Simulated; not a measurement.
What PBE and CCSDT(Q) cost for C2Ge

C2Ge has 3 atoms, and is taken here as neutral and with spin multiplicity 1. A run at the CCSDT(Q)/cc-pVTZ level (103 basis functions) took 4.3 s, on one NVIDIA H100 GPU and 2 threads of an AMD EPYC 7R13 (Zen 3). Every run below took under a minute.

Neighbour distances: Ge–C 1.89 Å, C–C 1.23 Å. Single points, computed with an electronic-structure code.

Method          Basis                       Energy (hartree)  Correlation energy (hartree)  Dipole (D)  Wall time  Hardware                                            Notes
PBE             cc-pVTZ (103 functions)     −2152.69727       –                             –           11 s       1 thread, AMD EPYC 7R13 (Zen 3)                     unrestricted
r²SCAN          cc-pVTZ (103 functions)     −2153.04424       –                             5.79        14 s       1 thread, AMD EPYC 7R13 (Zen 3)                     unrestricted; also forces
HF              cc-pVTZ (103 functions)     −2151.00260       –                             –           14 s       1 thread, AMD EPYC 7R13 (Zen 3)                     unrestricted
B3LYP           cc-pVTZ (103 functions)     −2153.15738       –                             –           3.2 s      1 thread, AMD EPYC 7R13 (Zen 3)                     unrestricted
ωB97M-V         cc-pVTZ (103 functions)     −2152.96946       –                             6.36        10 s       1 thread, AMD EPYC 7R13 (Zen 3)                     unrestricted; also forces
ωB97X-V         cc-pVTZ (103 functions)     −2152.87753       –                             –           12 s       1 thread, AMD EPYC 7R13 (Zen 3)                     unrestricted
B2PLYP          cc-pVTZ (103 functions)     −2152.63635       –                             –           12 s       1 thread, AMD EPYC 7R13 (Zen 3)                     16 frozen orbitals; unrestricted
MP2             STO-3G (28 functions)       −2126.43378       −0.10886                      –           2.4 s      1 thread, Arm Neoverse V1                           11 frozen orbitals; unrestricted; also forces
RPA@PBE         cc-pVTZ (103 functions)     −2151.56895       −0.61045                      –           15 s       1 thread, AMD EPYC 7R13 (Zen 3)                     16 frozen orbitals; unrestricted
SC-NEVPT2(8,8)  cc-pVDZ (55 functions)      −2151.22008       –                             –           12 s       1 thread, Arm Neoverse V1                           frozen core
CCSD(T)         cc-pVTZ (103 functions)     −2151.40534       −0.40287                      –           12 s       1 thread, AMD EPYC 7R13 (Zen 3)                     16 frozen orbitals; also forces
CCSD(T)         def2-QZVPP (203 functions)  −2151.43226       −0.42169                      –           26 s       1 thread, Arm Neoverse V2                           16 frozen orbitals
CCSDT(Q)        cc-pVTZ (103 functions)     −2151.40877       −0.40630                      –           4.3 s      1 × NVIDIA H100 + 2 threads, AMD EPYC 7R13 (Zen 3)  16 frozen orbitals

No ratio to PBE/cc-pVTZ is drawn for the higher levels, because of different hardware or settings or searches for a lower state. ⟨S²⟩ of the unrestricted determinant reaches 1.54, against 0.00 for a pure spin state. CCSDT(Q)/cc-pVTZ lies 3.43 millihartree below CCSD(T)/cc-pVTZ.

The CCSDT(Q)/cc-pVTZ run was launched with:
    dft run in.yaml --threads 2 --pin off --events-out ev --progress --plain --max-ram 16896MiB --backend cuda --devices 0, --max-vram 18GiB

Each time is the wall time of a single run on a host shared with other jobs, which makes it rough. Other jobs may have used the GPU too. The program was a development build of December 2026, and later builds may differ in speed. Unless noted, its times include a search for a lower state from other starts. Results belong to these settings; their convergence is not shown here.
